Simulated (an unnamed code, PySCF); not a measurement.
# C4H14BP at 4 levels of theory: results, times and hardware

C4H14BP (SMILES [BH3-][PH+](C)C(C)C) has 20 atoms, and is taken here as neutral and with spin multiplicity 1. A run at the CCSD(T)/def2-SVP level (158 basis functions) took 40 s in the unnamed code, on 4 threads of an Arm Neoverse V1.

Neighbour distances include: C–P 1.82 to 1.85 Å, B–P 1.91 Å, C–C 1.52 to 1.53 Å, P–H 1.42 Å. Single points, computed with the unnamed code. Each run used 4 threads of an Arm Neoverse V1.

| Method | Basis | Energy (hartree) | Correlation energy (hartree) | Wall time | Notes |
| --- | --- | --- | --- | --- | --- |
| MP2 | def2-TZVPP (393 functions) | −526.12879 | −1.01186 | 13 s | 10 frozen orbitals |
| CCSD(T) | def2-SVP (158 functions) | −525.74135 | −0.94514 | 40 s | 10 frozen orbitals |

No cost ratio is given, since the runs differ in settings.

Another geometry was used too. Neighbour distances include: C–P 1.83 to 1.86 Å, B–P 1.91 Å, C–C 1.52 to 1.53 Å, P–H 1.40 Å. TDDFT calculation with polarisability, run with PySCF 2.14.0 (with in-house routines). Settings: def2-SVPD (236 functions); density fitting; PBE0 (6 singlets and 2 triplets). Result: lowest singlet excitation 7.34 eV, HOMO–LUMO gap 8.39 eV.

Another geometry was used too. Neighbour distances include: C–P 1.83 to 1.86 Å, B–P 1.91 Å, C–C 1.52 Å, P–H 1.40 Å. Single point, run with the unnamed code. Settings: def2-SVP (158 functions); no search from other starts. r²SCAN-D4 took 2.4 s on 4 threads of an Arm Neoverse V1. Result: energy −526.66553 hartree.

The CCSD(T)/def2-SVP run was launched with `dft run input.yaml --threads 4 --pin off --max-ram 7830MiB --events-out events.jsonl --progress --plain --runs-dir runs`.

Each time is the wall time of a single run on a shared host, where other jobs can slow it. The unnamed code was a development build of December 2026, and later builds may differ in speed. Unless noted, its times include a search for a lower state from other starts. Results belong to these settings; their convergence is not shown here.
